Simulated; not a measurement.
# Timings for CH4Cl: PBE, CCSD(T) and more

CH4Cl has 6 atoms, and is taken here as neutral and with spin multiplicity 2. A run at the CCSD(T)/def2-TZVPP level (129 basis functions) finished in 20 s, on 2 threads of an Intel Xeon Platinum 8488C (Sapphire Rapids). Every run below took under a minute.

Neighbour distances: C–Cl 1.77 Å, C–H 1.09 Å. No bond of normal length joins CH3Cl and H, which come within 2.86 Å. Single points, computed with an electronic-structure code. Settings: unrestricted. Each one ran with 2 threads of an Intel Xeon Platinum 8488C (Sapphire Rapids).

| Method | Basis | Energy (hartree) | Correlation energy (hartree) | Wall time | Notes |
| --- | --- | --- | --- | --- | --- |
| BLYP-D4 | def2-TZVPP (129 functions) | −500.61313 | – | 1.3 s |  |
| PBE-D4 | def2-TZVPP (129 functions) | −500.39299 | – | 1.3 s |  |
| B97M-V | def2-TZVPP (129 functions) | −500.51797 | – | 8.0 s |  |
| r²SCAN-D4 | def2-TZVPP (129 functions) | −500.58100 | – | 2.4 s |  |
| B3LYP-D4 | def2-TZVPP (129 functions) | −500.66450 | – | 2.1 s |  |
| PBE0-D4 | def2-TZVPP (129 functions) | −500.43923 | – | 2.2 s |  |
| ωB97M-V | def2-TZVPP (129 functions) | −500.57983 | – | 4.6 s |  |
| PBE-QIDH | def2-TZVPP (129 functions) | −500.34951 | – | 2.6 s | 6 frozen orbitals |
| MP2 | def2-QZVPP (247 functions) | −500.06055 | −0.40498 | 6.5 s | 6 frozen orbitals |
| RPA@PBE | def2-TZVPP (129 functions) | −500.27119 | −0.65189 | 2.5 s | 6 frozen orbitals |
| CCSD(T) | def2-TZVPP (129 functions) | −500.06054 | −0.42010 | 20 s | 6 frozen orbitals |

No ratio to PBE-D4/def2-TZVPP is drawn for the higher levels, because of different settings or searches for a lower state.

The CCSD(T)/def2-TZVPP run was launched with `dft run in.yaml --threads 2 --pin off --events-out ev --progress --plain --max-ram 4352MiB`.

Each time is the wall time of a single run on a host shared with other jobs, which makes it rough. The times of the program are those of a development build of December 2026. Unless noted, its times include a search for a lower state from other starts. Results belong to these settings; their convergence is not shown here.
